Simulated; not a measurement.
# C5H14Sn at 9 levels of theory: results, times and hardware

C5H14Sn has 20 atoms, and is taken here as neutral and with spin multiplicity 1. A run at the RPA@PBE/def2-TZVP level (289 basis functions) took 13 s, on 4 threads of an Arm Neoverse V2, building on an earlier run.

Neighbour distances: Sn–C 2.16 to 2.20 Å, C–C 1.53 Å, Sn–H 1.72 Å, C–H 1.10 to 1.11 Å. Single points, computed with an electronic-structure code. Settings: no search from other starts. Each run used 4 threads of an Arm Neoverse V2.

| Method | Basis | Energy (hartree) | Correlation energy (hartree) | HOMO–LUMO gap (eV) | Dipole (D) | Wall time | Notes |
| --- | --- | --- | --- | --- | --- | --- | --- |
| LDA | def2-TZVP (289 functions) | −411.05429 | – | 5.62 | – | 2.2 s | core potential; started from an earlier run |
| PBE-D4 | def2-TZVP (289 functions) | −413.02864 | – | 5.68 | 0.85 | 4.6 s | core potential; started from an earlier run; also forces |
| r²SCAN-D4 | def2-TZVP (289 functions) | −413.26745 | – | 6.31 | – | 7.5 s | core potential; started from an earlier run |
| HF | STO-3G (66 functions) | −6158.51741 | – | 18.80 | – | 0.45 s |  |
| B3LYP-D4 | def2-TZVP (289 functions) | −413.42597 | – | 7.06 | – | 5.5 s | core potential; started from an earlier run |
| BHLYP-D4 | def2-TZVP (289 functions) | −413.12483 | – | 9.10 | – | 6.0 s | core potential; started from an earlier run |
| PBE0-D4 | def2-TZVP (289 functions) | −413.08028 | – | 7.49 | – | 6.5 s | core potential; started from an earlier run |
| MP2 | def2-TZVP (289 functions) | −412.08385 | −1.20008 | – | – | 6.5 s | 9 frozen orbitals; core potential; started from an earlier run |
| RPA@PBE | def2-TZVP (289 functions) | −412.76666 | −1.95066 | – | – | 13 s | 9 frozen orbitals; core potential; started from an earlier run |

No ratio to PBE-D4/def2-TZVP is drawn for the higher levels, since the runs differ in settings.

The RPA@PBE/def2-TZVP run was launched with `dft run in.yaml --threads 4 --pin off --events-out ev --progress --plain --max-ram 4787MiB`.

Times are wall-clock times, each measured once on a host shared with other jobs, which makes it rough. The program was a development build of December 2026, and later builds may differ in speed. The results hold for the settings shown, and need not be converged.
